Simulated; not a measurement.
What HF and r²SCAN cost for NSO

NSO (SMILES N1=[S+]O1) has 3 atoms, and is taken here with a charge of +1 and with spin multiplicity 1. A run at the r²SCAN-D4/def2-SVP level (46 basis functions) finished in 4.9 s, on 1 thread of an Intel Xeon at 2.5 GHz (Skylake/Cascade Lake).

Neighbour distances: S–O 1.55 Å, N–S 1.48 Å, N–O 1.51 Å. Single points, run with an electronic-structure code. Each one ran with 1 thread of an Intel Xeon at 2.5 GHz (Skylake/Cascade Lake).

Method     Basis                    Energy (hartree)  Wall time  Notes
r²SCAN-D4  def2-SVP (46 functions)  −527.27532        4.9 s      no search from other starts
HF         STO-3G (19 functions)    −520.26845        0.99 s

No cost ratio is given, since the runs differ in settings. A busy host probably lengthened the run of r²SCAN-D4/def2-SVP.

The r²SCAN-D4/def2-SVP run was launched with:
    dft run input.yaml --threads 1 --pin off --max-ram 2610MiB --events-out events.jsonl --progress --plain --runs-dir runs

Each time is the wall time of a single run on a host shared with other jobs, which makes it rough. The program was a development build of December 2026, and later builds may differ in speed. Unless noted, its times include a search for a lower state from other starts. The results hold for the settings shown, and need not be converged.
